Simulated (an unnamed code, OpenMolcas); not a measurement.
# The cost of calculations on CH8BN

CH8BN has 11 atoms, and is taken here with a charge of +1 and with spin multiplicity 2. A run at the CCSD(T)/cc-pVDZ level (82 basis functions) needed 70 s in the unnamed code, on 1 thread of an Arm Neoverse V2.

Neighbour distances include: C–N 1.47 Å, B–N 1.63 Å, N–H 1.02 Å, C–H 1.09 Å. Single points, run with the unnamed code. Settings: cc-pVDZ (82 functions); unrestricted. Each run used 1 thread of an Arm Neoverse V2.

| Method | Energy (hartree) | Correlation energy (hartree) | Wall time | Notes |
| --- | --- | --- | --- | --- |
| PBE | −121.96358 | – | 27 s |  |
| revPBE | −122.10791 | – | 28 s |  |
| r²SCAN | −122.06589 | – | 53 s |  |
| HF | −121.30045 | – | 8.1 s |  |
| B3LYP | −122.14945 | – | 40 s |  |
| HSE06 | −121.98007 | – | 47 s |  |
| ωB97M-V | −122.04870 | – | 5.3 min |  |
| PBE-QIDH | −121.93496 | – | 31 s | 3 frozen orbitals |
| MP2 | −121.71267 | −0.41222 | 6.3 s | 3 frozen orbitals |
| RPA@PBE | −122.02007 | −0.75446 | 50 s | 3 frozen orbitals |
| CCSD(T) | −121.77470 | −0.47425 | 70 s | 3 frozen orbitals |

No ratio to PBE is drawn for the higher levels, because of different settings or searches for a lower state. MP2 gives 87 % of the correlation energy of CCSD(T).

The geometry is the same as above. Single points, computed with OpenMolcas 26.06. Settings: cc-pVDZ (82 functions). Each one ran with 1 thread of an Arm Neoverse V1.

| Method | Energy (hartree) | Notes |
| --- | --- | --- |
| PBE | −121.96342 | unrestricted |
| r²SCAN | −122.06588 | unrestricted |
| HF | −121.30045 | unrestricted |
| PBE0 | −121.98776 | unrestricted |
| CCSD(T) | −121.77467 | 3 frozen orbitals; restricted open-shell |

The CCSD(T) (unnamed code) run was launched with `dft run input.yaml --threads 1 --pin off --max-ram 3480MiB --events-out events.jsonl --progress --plain --runs-dir runs`.

Times are wall-clock times, each measured once on a shared host, where other jobs can slow it. The times of the unnamed code are those of a development build of December 2026. Unless noted, its times include a search for a lower state from other starts. The results hold for the settings shown, and need not be converged.
